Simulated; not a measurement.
# How long does CCSD(T) take for C2H3BF2O2?

C2H3BF2O2 (SMILES FB1OCC(F)O1) has 10 atoms, and is taken here as neutral and with spin multiplicity 1. A run at the CCSD(T)/def2-SVP level (113 basis functions) took 25 s, on 2 threads of an Intel Xeon at 2.7 GHz. Every run below took under a minute.

Neighbour distances include: C–F 1.36 Å, C–O 1.39 to 1.41 Å, B–F 1.31 Å, B–O 1.36 to 1.37 Å. Single points, run with an electronic-structure code. Hardware for each run: 2 threads of an Intel Xeon at 2.7 GHz.
- MP2 (def2-TZVPP, 259 functions; 7 frozen orbitals): 14 s; energy −452.49744 hartree, correlation energy −1.36672 hartree
- CCSD(T) (def2-SVP, 113 functions; 7 frozen orbitals): 25 s; energy −451.70494 hartree, correlation energy −1.12291 hartree

No ratio is drawn from the two times, since the runs differ in settings.

Another geometry was used too. Neighbour distances include: C–F 1.37 Å, C–O 1.38 to 1.41 Å, B–F 1.31 Å, B–O 1.35 to 1.37 Å. Single point, run with an electronic-structure code. Settings: def2-SVP (113 functions); no search from other starts. r²SCAN-D4 took 1.8 s on 2 threads of an Intel Xeon at 2.7 GHz. Result: energy −452.59361 hartree.

The CCSD(T)/def2-SVP run was launched with `dft run input.yaml --threads 2 --pin off --max-ram 4350MiB --events-out events.jsonl --progress --plain --runs-dir runs`.

Each time is the wall time of a single run on a host shared with other jobs, which makes it rough. The program was a development build of December 2026, and later builds may differ in speed. Unless noted, its times include a search for a lower state from other starts. Results belong to these settings; their convergence is not shown here.
